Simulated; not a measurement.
# What HF and r²SCAN cost for GeSiNH6

GeSiNH6 (SMILES [NH3+][Ge][SiH3]) has 9 atoms, and is taken here with a charge of +1 and with spin multiplicity 1. A run at the r²SCAN-D4/def2-SVP level (94 basis functions) finished in 0.76 s, on 2 threads of an Intel Xeon 6975P-C (Granite Rapids). Every run below took under ten seconds.

Neighbour distances: Ge–Si 2.47 Å, Ge–N 2.21 Å, Si–H 1.46 to 1.48 Å, N–H 1.02 Å. Single points, computed with an electronic-structure code. Hardware for each run: 2 threads of an Intel Xeon 6975P-C (Granite Rapids).

| Method | Basis | Energy (hartree) | HOMO–LUMO gap (eV) | Wall time | Notes |
| --- | --- | --- | --- | --- | --- |
| r²SCAN-D4 | def2-SVP (94 functions) | −2424.12272 | 1.82 | 0.76 s | no search from other starts |
| HF | STO-3G (38 functions) | −2394.41537 | – | 0.12 s |  |

No ratio is drawn from the two times, since the runs differ in settings.

The r²SCAN-D4/def2-SVP run was launched with `dft run input.yaml --threads 2 --pin off --max-ram 4350MiB --events-out events.jsonl --progress --plain --runs-dir runs`.

Times are wall-clock times, each measured once on a host shared with other jobs, which makes it rough. The times of the program are those of a development build of December 2026. Unless noted, its times include a search for a lower state from other starts. Results belong to these settings; their convergence is not shown here.
